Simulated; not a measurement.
# The cost of calculations on Al2Ge2Sb

The system is a crystal of composition Al2Ge2Sb. A relaxation of cell and atoms at the r²SCAN level (5 atoms, 12×12×6 k mesh) took 3.0 min, on 1 thread of an Arm Neoverse V1. Every run below took under five minutes.

Starting cell: 5 atoms, space group P-3m1, edges of 4.110, 4.110 and 7.327 Å, angles of 90°, 90° and 120°, 21.44 Å³ per atom. Relaxation of cell and atoms, run with an electronic-structure code. Further output: fields on a grid. Settings: plane waves to 500 eV with PAW; a 12×12×6 k mesh; no spin polarisation. r²SCAN took 3.0 min on 1 thread of an Arm Neoverse V1. Result: relaxed volume 21.48 Å³/atom, no gap.

Starting cell: 5 atoms, space group P-3m1, edges of 4.111, 4.111 and 7.203 Å, angles of 90°, 90° and 120°, 21.08 Å³ per atom. Relaxation of cell and atoms, run with an electronic-structure code. Settings: plane waves to 420 eV with PAW; a 12×12×6 k mesh; no spin polarisation. PBEsol took 62 s on 1 thread of an Arm Neoverse V2. Result: relaxed volume 21.17 Å³/atom, no gap.

The r²SCAN run was launched with `dft run input.yaml --threads 1 --pin off --max-ram 2560MiB --backend cpu --events-out ev --progress --plain --runs-dir out`.

Each time is the wall time of a single run on a shared host, where other jobs can slow it. The times of the program are those of a development build of December 2026. Results belong to these settings; their convergence is not shown here.
